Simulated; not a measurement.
# How long does HSE06 take for MgSn32C32?

The system is a supercell of composition MgSn32C32 with a charge of +2 per cell. A run at the HSE06 level (65 atoms, 1×1×1 shifted k mesh) took 18 s, on one NVIDIA GB200 GPU and 8 threads of an Arm Neoverse V2. Every run below took under a minute.

Cell: 65 atoms, edges of 10.068 Å, angles of 90°, 15.70 Å³ per atom. Single point with forces, populations and analysis of states, computed with an electronic-structure code. Settings: plane waves to 420 eV with PAW; a 1×1×1 shifted k mesh; no spin polarisation; symmetry off. HSE06 took 18 s on one NVIDIA GB200 GPU and 8 threads of an Arm Neoverse V2. Result: gap 2.83 eV, largest force 0.084 eV/Å.

Starting cell: 65 atoms, edges of 10.068 Å, angles of 90°, 15.70 Å³ per atom. Its atoms' positions may differ from those above. Relaxation of the atoms, run with an electronic-structure code. Further output: populations. Settings: plane waves to 420 eV with PAW; a 1×1×1 shifted k mesh; no spin polarisation; symmetry off. PBEsol took 4.6 s on one NVIDIA GB200 GPU and 8 threads of an Arm Neoverse V2. Result: gap 1.99 eV.

The HSE06 run was launched with `dft run in.yaml --threads 8 --pin off --max-ram 118750MiB --runs-dir r --events-out ev --progress --plain --backend cuda --devices 0, --max-vram 170GiB`.

Times are wall-clock times, each measured once on a shared host, where other jobs can slow it. Other jobs may have used the GPU too. The program was a development build of December 2026, and later builds may differ in speed. Gaps lie between the cell's highest filled and lowest empty level on the k mesh. The results hold for the settings shown, and need not be converged.
